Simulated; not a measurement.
# Timings for InAlH2F2: HF and r²SCAN

InAlH2F2 has 6 atoms, and is taken here as neutral and with spin multiplicity 1. A run at the r²SCAN-D4/def2-SVP level (82 basis functions) finished in 1.5 s, on 2 threads of an Intel Xeon Platinum 8259CL (Cascade Lake). Every run below took under ten seconds.

Neighbour distances: In–Al 2.90 Å, Al–F 1.78 Å. No bond of normal length joins InAlF2, H and H, which come within 0.82 Å. Single points, computed with an electronic-structure code. Each one ran with 2 threads of an Intel Xeon Platinum 8259CL (Cascade Lake).

| Method | Basis | Energy (hartree) | HOMO–LUMO gap (eV) | Wall time | Notes |
| --- | --- | --- | --- | --- | --- |
| r²SCAN-D4 | def2-SVP (82 functions) | −633.27109 | 1.68 | 1.5 s | no search from other starts; core potential |
| HF | STO-3G (48 functions) | −6119.01807 | – | 0.85 s |  |

No cost ratio is given, since the runs differ in settings.

The r²SCAN-D4/def2-SVP run was launched with `dft run input.yaml --threads 2 --pin off --max-ram 4350MiB --events-out events.jsonl --progress --plain --runs-dir runs`.

Each time is the wall time of a single run on a host shared with other jobs, which makes it rough. The times of the program are those of a development build of December 2026. Unless noted, its times include a search for a lower state from other starts. Results belong to these settings; their convergence is not shown here.
